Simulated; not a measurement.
# SiPNH2O at 2 levels of theory: results, times and hardware

SiPNH2O (SMILES O=PN=[SiH2]) has 6 atoms, and is taken here as neutral and with spin multiplicity 1. A run at the r²SCAN-D4/def2-SVP level (74 basis functions) needed 3.9 s, on 1 thread of an AMD EPYC (Zen 3). Every run below took under ten seconds.

Neighbour distances: P–O 1.46 Å, P–N 1.67 Å, Si–N 1.62 Å, Si–H 1.46 Å. Single points, run with an electronic-structure code. Each one ran with 1 thread of an AMD EPYC (Zen 3).

| Method | Basis | Energy (hartree) | Wall time | Notes |
| --- | --- | --- | --- | --- |
| r²SCAN-D4 | def2-SVP (74 functions) | −761.57942 | 3.9 s | no search from other starts |
| HF | STO-3G (30 functions) | −751.11196 | 0.54 s |  |

No cost ratio is given, since the runs differ in settings.

The r²SCAN-D4/def2-SVP run was launched with `dft run input.yaml --threads 1 --pin off --max-ram 2610MiB --events-out events.jsonl --progress --plain --runs-dir runs`.

Each time is the wall time of a single run on a host shared with other jobs, which makes it rough. The program was a development build of December 2026, and later builds may differ in speed. Unless noted, its times include a search for a lower state from other starts. The results hold for the settings shown, and need not be converged.
